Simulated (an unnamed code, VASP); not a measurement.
# What PBE and PBE0 cost for Ga16P16H

The system is a supercell of composition Ga16P16H with a charge of +1 per cell. A run at the PBE0 level (33 atoms, 1×1×1 k mesh) needed 22 min in VASP, with 1 MPI rank on an AMD EPYC (Zen 3).

Cell: 33 atoms, edges of 9.442 Å, angles of 109.5°, 19.64 Å³ per atom. Single points with forces, run with the unnamed code. Settings: no spin polarisation. Each one ran with one NVIDIA H100 GPU and 2 threads of an AMD EPYC 7R13 (Zen 3).
- LDA (plane waves to 420 eV with PAW (an earlier set); 1×1×1 shifted mesh): gap 1.69 eV, largest force 0.058 eV/Å
- PBE (plane waves to 420 eV with PAW (an earlier set); 2×2×2 shifted mesh): gap 1.72 eV, largest force 0.109 eV/Å
- r²SCAN (plane waves to 500 eV with PAW (an earlier set); 1×1×1 shifted mesh): gap 2.03 eV, largest force 0.113 eV/Å

No ratio to PBE is drawn for r²SCAN, since the runs differ in settings.

Cell: 33 atoms, edges of 9.442 Å, angles of 109.5°, 19.64 Å³ per atom. Its atoms' positions may differ from those above. Single points with forces and stress, run with VASP 6.6.1. Settings: plane waves to 400 eV with PAW (Ga_d, H, P); a 1×1×1 k mesh; no spin polarisation.
- PBE: 3.5 min with 1 MPI rank on an Intel Xeon Platinum 8481C (Sapphire Rapids); largest force 0.012 eV/Å
- PBE0 (PRECFOCK = Fast): 22 min with 1 MPI rank on an AMD EPYC (Zen 3); largest force 0.146 eV/Å

No ratio is drawn from the two times, since the runs differ in hardware. The time of PBE0 includes a first step with PBE, which took 5.2 min.

Each step of the PBE0 run was launched with `mpirun -np 1 vasp_gam > vasp.out`.

Times are wall-clock times, each measured once on a shared host, where other jobs can slow it. The unnamed code was a development build of December 2026. Gaps lie between the cell's highest filled and lowest empty level on the k mesh. The 1×1×1 mesh is coarse, and a denser one would cost more. Results belong to these settings; their convergence is not shown here.
